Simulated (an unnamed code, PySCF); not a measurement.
# C4H2FN3 at 6 levels of theory: results, times and hardware

C4H2FN3 has 10 atoms, and is taken here as neutral and with spin multiplicity 1. A run at the CCSD(T)/def2-SVP level (122 basis functions) needed 31 s in the unnamed code, on 2 threads of an Arm Neoverse V1.

Neighbour distances include: C–F 1.31 Å, N–N 1.34 Å, C–N 1.16 to 1.34 Å, C–C 1.39 to 1.42 Å. NMR calculations, computed with PySCF 2.14.0 (with in-house routines). Settings: density fitting. Each one ran with 1 thread of an Arm Neoverse N1.
- BLYP (pcSseg-1, 146 functions; continuum solvent, dimethylsulfoxide): mean C shielding 48.6 ppm, mean H shielding 22.92 ppm, HOMO–LUMO gap 4.96 eV
- revPBE (pcSseg-1, 146 functions; continuum solvent, dimethylsulfoxide): mean C shielding 56.0 ppm, mean H shielding 22.83 ppm, HOMO–LUMO gap 4.99 eV
- PBE0 (def2-SVP, 122 functions): mean C shielding 74.0 ppm, mean H shielding 23.87 ppm, HOMO–LUMO gap 7.02 eV

No ratio to BLYP/pcSseg-1 is drawn for PBE0/def2-SVP, since the runs differ in settings.

Neighbour distances include: C–F 1.31 Å, N–N 1.34 Å, C–N 1.16 to 1.34 Å, C–C 1.39 to 1.42 Å. Single points, computed with the unnamed code. Each one ran with 2 threads of an Arm Neoverse V1.
- MP2 (def2-TZVPP, 276 functions; 8 frozen orbitals): 11 s; energy −416.97801 hartree, correlation energy −1.43915 hartree
- CCSD(T) (def2-SVP, 122 functions; 8 frozen orbitals): 31 s; energy −416.28197 hartree, correlation energy −1.22949 hartree

No ratio is drawn from the two times, since the runs differ in settings.

Another geometry was used too. Neighbour distances include: C–F 1.32 Å, N–N 1.33 Å, C–N 1.15 to 1.34 Å, C–C 1.39 to 1.42 Å. Single point, run with the unnamed code. Settings: def2-SVP (122 functions); no search from other starts. r²SCAN-D4 took 2.6 s on 2 threads of an Arm Neoverse V1. Result: energy −417.15201 hartree, HOMO–LUMO gap 5.35 eV.

The CCSD(T)/def2-SVP run was launched with `dft run input.yaml --threads 2 --pin off --max-ram 5220MiB --events-out events.jsonl --progress --plain --runs-dir runs`.

Each time is the wall time of a single run on a shared host, where other jobs can slow it. The times of the unnamed code are those of a development build of December 2026. Unless noted, its times include a search for a lower state from other starts. The results hold for the settings shown, and need not be converged.
